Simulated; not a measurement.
How long does r²SCAN take for C2H5BrSi?

C2H5BrSi (SMILES CC=[SiH]Br) has 9 atoms, and is taken here as neutral and with spin multiplicity 1. A run at the r²SCAN-D4/def2-SVP level (103 basis functions) took 2.1 s, on 2 threads of an Arm Neoverse V1. Every run below took under ten seconds.

Neighbour distances include: Si–Br 2.23 Å, Si–C 1.75 Å, C–C 1.51 Å, Si–H 1.44 Å. Single points, run with an electronic-structure code. Each run used 2 threads of an Arm Neoverse V1.

Method     Basis                     Energy (hartree)  Wall time  Notes
r²SCAN-D4  def2-SVP (103 functions)  −2942.31290       2.1 s      no search from other starts
HF         STO-3G (42 functions)     −2907.93852       0.20 s

No cost ratio is given, since the runs differ in settings.

The r²SCAN-D4/def2-SVP run was launched with:
    dft run input.yaml --threads 2 --pin off --max-ram 4350MiB --events-out events.jsonl --progress --plain --runs-dir runs

Each time is the wall time of a single run on a shared host, where other jobs can slow it. The program was a development build of December 2026, and later builds may differ in speed. Unless noted, its times include a search for a lower state from other starts. Results belong to these settings; their convergence is not shown here.
